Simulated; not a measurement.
# Timings for C3H7FZn: BLYP, CCSD(T) and more

C3H7FZn (SMILES C[CH](C)[Zn][F]) has 12 atoms, and is taken here as neutral and with spin multiplicity 1. A run at the CCSD(T)/def2-TZVPP level (286 basis functions) needed 4.6 min, on 8 threads of an Arm Neoverse V1. Every run below took under five minutes.

Neighbour distances: Zn–F 1.76 Å, Zn–C 1.94 Å, C–C 1.53 Å, C–H 1.09 to 1.10 Å. Single points, computed with an electronic-structure code. Hardware for each run: 8 threads of an Arm Neoverse V1.

| Method | Basis | Energy (hartree) | Correlation energy (hartree) | HOMO–LUMO gap (eV) | Dipole (D) | Wall time | Notes |
| --- | --- | --- | --- | --- | --- | --- | --- |
| BLYP-D4 | def2-TZVPP (286 functions) | −1997.91749 | – | 5.16 | – | 3.8 s |  |
| revPBE-D4 | def2-TZVPP (286 functions) | −1997.72587 | – | 5.25 | – | 4.3 s |  |
| B97M-V | def2-TZVPP (286 functions) | −1997.50146 | – | 5.45 | – | 11 s |  |
| r²SCAN-D4 | def2-TZVPP (286 functions) | −1997.76313 | – | 5.72 | 3.08 | 6.5 s | also forces |
| HSE06-D4 | def2-TZVPP (286 functions) | −1997.39007 | – | 6.38 | – | 6.0 s |  |
| PBE0-D4 | def2-TZVPP (286 functions) | −1997.40383 | – | 7.15 | – | 6.0 s |  |
| ωB97X-V | def2-TZVPP (286 functions) | −1997.65495 | – | 11.32 | – | 12 s |  |
| PBE-QIDH | def2-TZVPP (286 functions) | −1997.12464 | – | – | – | 10 s | 13 frozen orbitals |
| MP2 | ANO-RCC-VTZP (277 functions) | −2013.30672 | −1.67346 | – | – | 26 s | 9 frozen orbitals; also forces |
| RPA@PBE | def2-TZVPP (286 functions) | −1996.85967 | −1.91464 | – | – | 9.6 s | 13 frozen orbitals |
| CCSD(T) | def2-TZVPP (286 functions) | −1996.35431 | −1.32652 | – | – | 4.6 min | 13 frozen orbitals |

At the same numerical settings on the same kind of machine, PBE-QIDH/def2-TZVPP took about 2.7 times as long as BLYP-D4/def2-TZVPP, RPA@PBE/def2-TZVPP about 2.5 times and CCSD(T)/def2-TZVPP about 73 times. No ratio to BLYP-D4/def2-TZVPP is drawn for r²SCAN-D4/def2-TZVPP or MP2/ANO-RCC-VTZP, since the runs differ in settings.

The CCSD(T)/def2-TZVPP run was launched with `dft run in.yaml --threads 8 --pin off --events-out ev --progress --plain --max-ram 18278MiB`.

Each time is the wall time of a single run on a shared host, where other jobs can slow it. The times of the program are those of a development build of December 2026. Unless noted, its times include a search for a lower state from other starts. The results hold for the settings shown, and need not be converged.
